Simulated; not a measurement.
# What r²SCAN and CCSD(T) cost for C2H8ClGeN

C2H8ClGeN (SMILES CC[NH][GeH2][Cl]) has 13 atoms, and is taken here as neutral and with spin multiplicity 1. A run at the CCSD(T)/def2-SVP level (132 basis functions) finished in 5.1 s, on 4 threads of an AMD EPYC 9R45 (Zen 5). Every run below took under ten seconds.

Neighbour distances include: Ge–Cl 2.21 Å, Ge–N 1.82 Å, C–N 1.46 Å, C–C 1.53 Å. Single points, computed with an electronic-structure code. Hardware for each run: 4 threads of an AMD EPYC 9R45 (Zen 5).
- MP2 (def2-TZVPP, 295 functions; 17 frozen orbitals): 2.1 s; energy −2670.84151 hartree, correlation energy −1.01163 hartree
- CCSD(T) (def2-SVP, 132 functions; 17 frozen orbitals): 5.1 s; energy −2670.15452 hartree, correlation energy −0.89910 hartree

No ratio is drawn from the two times, since the runs differ in settings.

Another geometry was used too. Neighbour distances include: Ge–Cl 2.12 Å, Ge–N 1.80 Å, C–N 1.45 Å, C–C 1.52 Å. Single point, run with an electronic-structure code. Settings: def2-SVP (132 functions); no search from other starts. r²SCAN-D4 took 0.56 s on 4 threads of an AMD EPYC 9R45 (Zen 5). Result: energy −2672.40708 hartree.

The CCSD(T)/def2-SVP run was launched with `dft run input.yaml --threads 4 --pin off --max-ram 7830MiB --events-out events.jsonl --progress --plain --runs-dir runs`.

Times are wall-clock times, each measured once on a host shared with other jobs, which makes it rough. The program was a development build of December 2026, and later builds may differ in speed. Unless noted, its times include a search for a lower state from other starts. The results hold for the settings shown, and need not be converged.
